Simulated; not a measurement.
# Timings for C4H8Cl: r²SCAN, CCSD(T) and more

C4H8Cl (SMILES CC[C+](C)Cl) has 13 atoms, and is taken here with a charge of +1 and with spin multiplicity 1. A run at the CCSD(T)/def2-SVP level (114 basis functions) took 22 s, on 2 threads of an Arm Neoverse N1. Every run below took under a minute.

Neighbour distances: C–Cl 1.66 Å, C–C 1.46 to 1.52 Å, C–H 1.10 to 1.12 Å. Single points, computed with an electronic-structure code. Each run used 2 threads of an Arm Neoverse N1.

| Method | Basis | Energy (hartree) | Correlation energy (hartree) | HOMO–LUMO gap (eV) | Wall time | Notes |
| --- | --- | --- | --- | --- | --- | --- |
| PBE0 | def2-SVPD (171 functions) | −616.54730 | – | 6.06 | 9.6 s | also forces |
| MP2 | def2-TZVPP (278 functions) | −616.26863 | −0.85331 | – | 12 s | 9 frozen orbitals |
| CCSD(T) | def2-SVP (114 functions) | −615.85543 | −0.77264 | – | 22 s | 9 frozen orbitals |

No ratio to PBE0/def2-SVPD is drawn for MP2/def2-TZVPP or CCSD(T)/def2-SVP, since the runs differ in settings.

Another geometry was used too. Neighbour distances: C–Cl 1.65 Å, C–C 1.46 to 1.52 Å, C–H 1.09 to 1.10 Å. Single point, computed with an electronic-structure code. Settings: def2-SVP (114 functions); no search from other starts. r²SCAN-D4 took 3.6 s on 2 threads of an Arm Neoverse N1. Result: energy −616.74830 hartree.

The CCSD(T)/def2-SVP run was launched with `dft run input.yaml --threads 2 --pin off --max-ram 4350MiB --events-out events.jsonl --progress --plain --runs-dir runs`.

Each time is the wall time of a single run on a shared host, where other jobs can slow it. The times of the program are those of a development build of December 2026. Unless noted, its times include a search for a lower state from other starts. The results hold for the settings shown, and need not be converged.
